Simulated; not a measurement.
# How long does CCSD(T) take for CH4GeN2?

CH4GeN2 has 8 atoms, and is taken here as neutral and with spin multiplicity 1. A run at the CCSD(T)/def2-TZVPP level (197 basis functions) took 2.0 min, on 2 threads of an Arm Neoverse V2. Every run below took under five minutes.

Neighbour distances include: Ge–N 1.81 Å, C–N 1.15 Å, Ge–H 1.59 Å, N–H 1.01 Å. No bond of normal length joins GeNH3 and CHN, which come within 3.19 Å. Single points, run with an electronic-structure code. Each run used 2 threads of an Arm Neoverse V2.

| Method | Basis | Energy (hartree) | Correlation energy (hartree) | HOMO–LUMO gap (eV) | Dipole (D) | Wall time | Notes |
| --- | --- | --- | --- | --- | --- | --- | --- |
| LDA | def2-TZVPP (197 functions) | −2222.60297 | – | 3.07 | – | 1.2 s |  |
| revPBE-D4 | def2-TZVPP (197 functions) | −2226.85506 | – | 3.27 | – | 2.0 s |  |
| B97M-V | def2-TZVPP (197 functions) | −2226.62929 | – | 3.67 | – | 11 s |  |
| r²SCAN-D4 | def2-TZVPP (197 functions) | −2226.94061 | – | 3.57 | 2.51 | 5.5 s | also forces |
| HSE06-D4 | def2-TZVPP (197 functions) | −2226.59078 | – | 4.32 | – | 3.5 s |  |
| PBE0-D4 | def2-TZVPP (197 functions) | −2226.59833 | – | 5.09 | – | 3.1 s |  |
| r²SCANh-D4 | def2-TZVPP (197 functions) | −2226.92203 | – | 4.27 | – | 5.5 s |  |
| B2PLYP | def2-TZVPP (197 functions) | −2226.55783 | – | – | – | 6.0 s | 12 frozen orbitals |
| MP2 | def2-QZVPP (380 functions) | −2225.64494 | −1.10565 | – | – | 22 s | 12 frozen orbitals |
| RPA@PBE | def2-TZVPP (197 functions) | −2225.69889 | −1.26486 | – | – | 4.7 s | 12 frozen orbitals |
| CCSD(T) | def2-TZVPP (197 functions) | −2225.34744 | −0.85702 | – | – | 2.0 min | 12 frozen orbitals |

On like hardware and at like settings, B2PLYP/def2-TZVPP took about 5.0 times as long as LDA/def2-TZVPP, RPA@PBE/def2-TZVPP about 3.9 times and CCSD(T)/def2-TZVPP about 99 times. No ratio to LDA/def2-TZVPP is drawn for r²SCAN-D4/def2-TZVPP or MP2/def2-QZVPP, since the runs differ in settings.

The CCSD(T)/def2-TZVPP run was launched with `dft run in.yaml --threads 2 --pin off --events-out ev --progress --plain --max-ram 4352MiB`.

Each time is the wall time of a single run on a host shared with other jobs, which makes it rough. The program was a development build of December 2026, and later builds may differ in speed. Unless noted, its times include a search for a lower state from other starts. The results hold for the settings shown, and need not be converged.
